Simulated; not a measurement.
# Timings for LaRh3: LDA, r²SCAN and more

The system is a crystal of composition LaRh3. A run at the r²SCAN level (4 atoms, 8×8×8 k mesh) needed 7.5 s, on 2 threads of an Arm Neoverse V2. Every run below took under a minute.

Cell: 4 atoms, space group Pm-3m, edges of 4.136 Å, angles of 90°, 17.69 Å³ per atom. Single points with forces, stress and populations, run with an electronic-structure code. Settings: an 8×8×8 k mesh; no spin polarisation. Hardware for each run: 2 threads of an Arm Neoverse V2.
- LDA (plane waves to 420 eV with PAW): 3.0 s; no gap, pressure −11.1 GPa
- PBEsol (plane waves to 420 eV with PAW): 3.0 s; no gap, pressure −7.3 GPa
- r²SCAN (plane waves to 500 eV with PAW; also fields on a grid): 7.5 s; no gap, pressure −2.8 GPa

No ratio to LDA is drawn for r²SCAN, since the runs differ in settings.

Starting cell: 4 atoms, space group Pm-3m, edges of 3.869 Å, angles of 90°, 14.48 Å³ per atom. Relaxation of cell and atoms, computed with an electronic-structure code. Further output: DOS, Bader charges, populations and fields on a grid. Settings: plane waves to 500 eV with PAW; a 9×9×9 k mesh; no spin polarisation; started from an earlier run. r²SCAN took 38 s on 2 threads of an Arm Neoverse V2. Result: relaxed volume 17.36 Å³/atom, no gap.

The r²SCAN (single point) run was launched with `dft run input.yaml --threads 2 --pin off --max-ram 2662MiB --backend cpu --events-out ev --progress --plain --runs-dir out`.

Each time is the wall time of a single run on a host shared with other jobs, which makes it rough. The program was a development build of December 2026, and later builds may differ in speed. The results hold for the settings shown, and need not be converged.
